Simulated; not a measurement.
# What PBEsol and HSE06 cost for YN

The system is a periodic cell of composition YN. A run at the HSE06 level (216 atoms, 1×1×1 k mesh) needed 9.7 min, on one NVIDIA GB300 GPU and 8 threads of an Arm Neoverse V2. Every run below took under ten minutes.

Cell: 216 atoms, space group Fm-3m, edges of 14.569 Å, angles of 90°, 14.32 Å³ per atom. Single points with forces, populations and analysis of states, run with an electronic-structure code. Settings: a 1×1×1 k mesh; no spin polarisation. Hardware for each run: one NVIDIA GB300 GPU and 8 threads of an Arm Neoverse V2.

| Method | Basis | Gap (eV) | Wall time | Notes |
| --- | --- | --- | --- | --- |
| PBEsol | PAW, 420 eV | 0.05 | 12 s | also stress |
| r²SCAN | PAW, 500 eV | 0.51 | 17 s |  |
| HSE06 | PAW, 420 eV | 1.05 | 9.7 min |  |

No ratio to PBEsol is drawn for r²SCAN or HSE06, since the runs differ in settings. The gap is 1.00 eV wider with HSE06 than with PBEsol.

Each time is the wall time of a single run on a shared host, where other jobs can slow it. Other jobs may have used the GPU too. The times of the program are those of a development build of December 2026. Gaps are read on the k mesh, which can miss the band edges. Results belong to these settings; their convergence is not shown here.
